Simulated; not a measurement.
# How long does RPA@HF take for C2H9FInN?

C2H9FInN has 14 atoms, and is taken here with a charge of +1 and with spin multiplicity 2. A run at the RPA@HF/def2-TZVPP level (300 basis functions) needed 15 s, on 4 threads of an Arm Neoverse V2. Every run below took under a minute.

Neighbour distances include: In–F 2.02 Å, In–N 2.37 Å, In–C 2.15 Å, N–H 1.01 to 1.02 Å. Single points, computed with an electronic-structure code. Settings: unrestricted; core potential. Each run used 4 threads of an Arm Neoverse V2.

| Method | Basis | Energy (hartree) | Wall time |
| --- | --- | --- | --- |
| B97 | def2-mTZVP (139 functions) | −426.11241 | 9.0 s |
| ωB97M-V | def2-TZVPP (300 functions) | −426.02424 | 40 s |

No ratio is drawn from the two times, since the runs differ in settings.

Another geometry was used too. Neighbour distances include: In–F 1.80 Å, In–N 2.42 Å, In–C 2.07 to 2.44 Å, N–H 0.90 to 0.95 Å. No bond of normal length joins C2H7FInN, H and H, which come within 1.40 Å. The geometry need not be a minimum. Single point, computed with an electronic-structure code. Settings: def2-TZVPP (300 functions); restricted open-shell; density fitting; core potential. RPA@HF (8 frozen orbitals) took 15 s on 4 threads of an Arm Neoverse V2. Result: energy −424.99667 hartree, correlation energy −1.29492 hartree.

The RPA@HF/def2-TZVPP run was launched with `dft run in.yaml --threads 4 --pin off --events-out ev --progress --plain --max-ram 11315MiB`.

Times are wall-clock times, each measured once on a shared host, where other jobs can slow it. The program was a development build of December 2026, and later builds may differ in speed. Unless noted, its times include a search for a lower state from other starts. Results belong to these settings; their convergence is not shown here.
